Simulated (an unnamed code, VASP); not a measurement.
# Ga3Sb2N: results and run times by method

The system is a crystal of composition Ga3Sb2N. A run at the HSE06 level (6 atoms, 6×6×2 k mesh) finished in 81 s in the unnamed code, on 4 threads of an Arm Neoverse V1.

Cell: 6 atoms, space group P3m1, edges of 4.003, 4.003 and 9.879 Å, angles of 90°, 90° and 120°, 22.84 Å³ per atom. Single points with forces and stress, computed with the unnamed code. Settings: no spin polarisation.
- PBE (plane waves to 420 eV with PAW; 6×6×2 mesh): 2.6 s on 4 threads of an Arm Neoverse V1; no gap, pressure 2.5 GPa, largest force 0.226 eV/Å
- r²SCAN (plane waves to 500 eV with PAW; 12×12×4 mesh; also bands on a path and fields on a grid): 32 s on 2 threads of an AMD EPYC 7R13 (Zen 3); no gap, pressure 0.1 GPa, largest force 0.060 eV/Å
- HSE06 (plane waves to 420 eV with PAW; 6×6×2 mesh): 81 s on 4 threads of an Arm Neoverse V1; no gap, pressure 0.0 GPa, largest force 0.100 eV/Å

At the same numerical settings on the same kind of machine, HSE06 took about 31 times as long as PBE. No ratio to PBE is drawn for r²SCAN, since the runs differ in hardware and settings.

Starting cell: 6 atoms, space group P3m1, edges of 4.038, 4.038 and 10.085 Å, angles of 90°, 90° and 120°, 23.74 Å³ per atom. Relaxation of cell and atoms, computed with VASP 6.6.1. Settings: plane waves to 600 eV with PAW (Ga_d, N, Sb); a 6×6×2 k mesh; no spin polarisation; r²SCAN. Result: relaxed volume 22.87 Å³/atom, no gap.

The HSE06 run was launched with `dft run input.yaml --threads 4 --pin off --max-ram 4608MiB --backend cpu --events-out ev --progress --plain --runs-dir out`.

Times are wall-clock times, each measured once on a shared host, where other jobs can slow it. The unnamed code was a development build of December 2026, and later builds may differ in speed. The results hold for the settings shown, and need not be converged.
